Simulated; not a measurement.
# What PBE and PBE0 cost for C2H9AlO

C2H9AlO has 13 atoms, and is taken here with a charge of +1 and with spin multiplicity 2. A run at the PBE0-D4/def2-TZVP level (184 basis functions) took 7.5 s, on 4 threads of an Arm Neoverse N1, building on an earlier run. Every run below took under a minute.

Neighbour distances: Al–O 2.00 Å, C–O 1.42 Å, Al–H 1.60 to 1.61 Å, C–H 1.10 Å. Single points, computed with an electronic-structure code. Settings: def2-TZVP (184 functions); unrestricted; no search from other starts; started from an earlier run. Each one ran with 4 threads of an Arm Neoverse N1.
- PBE-D4: 5.5 s; energy −398.63965 hartree
- r²SCAN-D4: 11 s; energy −398.85538 hartree
- PBE0-D4: 7.5 s; energy −398.67052 hartree

No ratio to PBE-D4 is drawn for r²SCAN-D4 or PBE0-D4, because of a start from an earlier run.

The PBE0-D4 run was launched with `dft run in.yaml --threads 4 --pin off --events-out ev --progress --plain --max-ram 3916MiB`.

Times are wall-clock times, each measured once on a shared host, where other jobs can slow it. The times of the program are those of a development build of December 2026. The results hold for the settings shown, and need not be converged.
